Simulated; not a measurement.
How long does CCSD(T) take for C3H7FSn?

C3H7FSn has 12 atoms, and is taken here as neutral and with spin multiplicity 1. A run at the CCSD(T)/def2-TZVPP level (272 basis functions) took 6.4 min, on 4 threads of an AMD EPYC. Every run below took under ten minutes.

Neighbour distances include: Sn–C 2.17 to 2.59 Å, C–F 1.39 Å, C–C 1.53 Å, Sn–H 1.70 Å. Single points, computed with an electronic-structure code. Settings: core potential. Each one ran with 4 threads of an AMD EPYC.

Method     Basis                       Energy (hartree)  Correlation energy (hartree)  HOMO–LUMO gap (eV)  Dipole (D)  Wall time  Notes
PBE-D4     def2-TZVPP (272 functions)  −432.46129        –                             5.24                1.73        19 s       also forces
r²SCAN-D4  def2-TZVPP (272 functions)  −432.68426        –                             5.76                1.84        26 s       also forces
B3LYP-D4   def2-TZVPP (272 functions)  −432.80817        –                             6.63                1.94        34 s       also forces
PBE0-D4    def2-TZVPP (272 functions)  −432.48947        –                             7.08                –           20 s
ωB97X-V    def2-TZVPP (272 functions)  −432.63416        –                             11.08               –           36 s
B2PLYP     def2-TZVPP (272 functions)  −432.33761        –                             –                   –           43 s       8 frozen orbitals
MP2        def2-QZVPP (520 functions)  −431.87704        −1.36623                      –                   –           2.6 min    8 frozen orbitals
CCSD(T)    def2-TZVPP (272 functions)  −431.66584        −1.16639                      –                   –           6.4 min    8 frozen orbitals

No ratio to PBE-D4/def2-TZVPP is drawn for the higher levels, because of different settings or possibly different loads on the hosts.

The CCSD(T)/def2-TZVPP run was launched with:
    dft run in.yaml --threads 4 --pin off --events-out ev --progress --plain --max-ram 10444MiB

Times are wall-clock times, each measured once on a host shared with other jobs, which makes it rough. The program was a development build of December 2026, and later builds may differ in speed. Unless noted, its times include a search for a lower state from other starts. Results belong to these settings; their convergence is not shown here.
